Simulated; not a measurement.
# Timings for CH6AlNO: BLYP, CCSD(T) and more

CH6AlNO has 10 atoms, and is taken here as neutral and with spin multiplicity 1. A run at the CCSD(T)/def2-TZVPP level (219 basis functions) needed 1.8 min, on 2 threads of an Arm Neoverse V1. Every run below took under five minutes.

Neighbour distances include: Al–O 1.73 Å, Al–C 2.09 Å, C–N 1.29 Å, Al–H 1.60 to 1.64 Å. Single points, run with an electronic-structure code. Each run used 2 threads of an Arm Neoverse V1.

| Method | Basis | Energy (hartree) | Correlation energy (hartree) | HOMO–LUMO gap (eV) | Dipole (D) | Wall time | Notes |
| --- | --- | --- | --- | --- | --- | --- | --- |
| BLYP-D4 | def2-TZVPP (219 functions) | −414.17263 | – | 2.57 | – | 2.7 s |  |
| revPBE-D4 | def2-TZVPP (219 functions) | −414.11540 | – | 2.56 | – | 2.7 s |  |
| B97M-V | def2-TZVPP (219 functions) | −414.12346 | – | 3.20 | – | 12 s |  |
| r²SCAN-D4 | def2-TZVPP (219 functions) | −414.08701 | – | 3.02 | 7.08 | 6.5 s | also forces |
| HSE06-D4 | def2-TZVPP (219 functions) | −413.88337 | – | 4.11 | – | 3.7 s |  |
| PBE0-D4 | def2-TZVPP (219 functions) | −413.89876 | – | 4.90 | – | 3.3 s |  |
| r²SCANh-D4 | def2-TZVPP (219 functions) | −414.07524 | – | 3.90 | – | 6.5 s |  |
| PBE-QIDH | def2-TZVPP (219 functions) | −413.78319 | – | – | – | 6.5 s | 8 frozen orbitals |
| MP2 | def2-QZVPP (421 functions) | −413.45531 | −0.75237 | – | – | 25 s | 8 frozen orbitals |
| RPA@PBE | def2-TZVPP (219 functions) | −413.79942 | −1.16521 | – | – | 9.5 s | 8 frozen orbitals |
| CCSD(T) | def2-TZVPP (219 functions) | −413.45070 | −0.76372 | – | – | 1.8 min | 8 frozen orbitals |

On like hardware and at like settings, PBE-QIDH/def2-TZVPP took about 2.4 times as long as BLYP-D4/def2-TZVPP, RPA@PBE/def2-TZVPP about 3.6 times and CCSD(T)/def2-TZVPP about 41 times. No ratio to BLYP-D4/def2-TZVPP is drawn for r²SCAN-D4/def2-TZVPP or MP2/def2-QZVPP, since the runs differ in settings.

The CCSD(T)/def2-TZVPP run was launched with `dft run in.yaml --threads 2 --pin off --events-out ev --progress --plain --max-ram 4352MiB`.

Times are wall-clock times, each measured once on a host shared with other jobs, which makes it rough. The times of the program are those of a development build of December 2026. Unless noted, its times include a search for a lower state from other starts. The results hold for the settings shown, and need not be converged.
